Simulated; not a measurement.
# SiTe2: results and run times by method

SiTe2 has 3 atoms, and is taken here with a charge of −1 and with spin multiplicity 4, which need not be its ground state. A run at the CCSD(T)/def2-SVPD level (94 basis functions) took 6.5 s, on 4 threads of an Arm Neoverse V2, building on an earlier run. Every run below took under ten seconds.

Neighbour distances: Si–Te 2.47 Å. Single points, run with an electronic-structure code. Settings: unrestricted; no search from other starts. Each one ran with 4 threads of an Arm Neoverse V2.

| Method | Basis | Energy (hartree) | Correlation energy (hartree) | Wall time | Notes |
| --- | --- | --- | --- | --- | --- |
| PBE-D4 | def2-TZVPD (161 functions) | −825.46232 | – | 2.9 s | core potential; started from an earlier run |
| r²SCAN-D4 | def2-TZVPD (161 functions) | −825.80041 | – | 7.5 s | core potential; started from an earlier run |
| HF | STO-3G (63 functions) | −13379.77570 | – | 0.95 s |  |
| B3LYP-D4 | def2-TZVPD (161 functions) | −825.81288 | – | 4.9 s | core potential; started from an earlier run |
| LC-ωPBE | def2-TZVPD (161 functions) | −825.56009 | – | 8.5 s | core potential; started from an earlier run |
| PBE0-D4 | def2-TZVPD (161 functions) | −825.51799 | – | 4.6 s | core potential; started from an earlier run |
| MP2 | def2-TZVPD (161 functions) | −823.99776 | −0.99355 | 4.0 s | 13 frozen orbitals; core potential; started from an earlier run |
| RPA@PBE | def2-TZVPD (161 functions) | −824.27973 | −1.32093 | 6.5 s | 13 frozen orbitals; core potential; started from an earlier run |
| CCSD(T) | def2-SVPD (94 functions) | −823.23705 | −0.34865 | 6.5 s | 13 frozen orbitals; core potential; started from an earlier run |

No ratio to PBE-D4/def2-TZVPD is drawn for the higher levels, because of different settings or a start from an earlier run. The highest filled level lies above zero in at least one run, where the extra charge is then held only by the finite basis.

The CCSD(T)/def2-SVPD run was launched with `dft run in.yaml --threads 4 --pin off --events-out ev --progress --plain --max-ram 3916MiB`.

Each time is the wall time of a single run on a host shared with other jobs, which makes it rough. The program was a development build of December 2026, and later builds may differ in speed. Results belong to these settings; their convergence is not shown here.
